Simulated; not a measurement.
The cost of calculations on C4H3BN2O

C4H3BN2O (SMILES Bc1ocnc1C#N) has 11 atoms, and is taken here as neutral and with spin multiplicity 1. A run at the CCSD(T)/def2-SVP level (127 basis functions) finished in 62 s, on 2 threads of an AMD EPYC (Zen 3).

Neighbour distances include: C–O 1.33 to 1.38 Å, C–N 1.16 to 1.37 Å, C–C 1.39 to 1.43 Å, B–C 1.53 Å. Single points, run with an electronic-structure code. Each run used 2 threads of an AMD EPYC (Zen 3).

Method   Basis                       Energy (hartree)  Correlation energy (hartree)  Wall time  Notes
MP2      def2-TZVPP (290 functions)  −363.07321        −1.31704                      25 s       8 frozen orbitals
CCSD(T)  def2-SVP (127 functions)    −362.49298        −1.15375                      62 s       8 frozen orbitals

No cost ratio is given, since the runs differ in settings.

Another geometry was used too. Neighbour distances include: C–O 1.33 to 1.36 Å, C–N 1.15 to 1.36 Å, C–C 1.40 to 1.41 Å, B–C 1.53 Å. Single point, computed with an electronic-structure code. Settings: def2-SVP (127 functions); no search from other starts. r²SCAN-D4 took 5.7 s on 2 threads of an AMD EPYC (Zen 3). Result: energy −363.27793 hartree, HOMO–LUMO gap 3.77 eV.

The CCSD(T)/def2-SVP run was launched with:
    dft run input.yaml --threads 2 --pin off --max-ram 5220MiB --events-out events.jsonl --progress --plain --runs-dir runs

Each time is the wall time of a single run on a host shared with other jobs, which makes it rough. The times of the program are those of a development build of December 2026. Unless noted, its times include a search for a lower state from other starts. The results hold for the settings shown, and need not be converged.
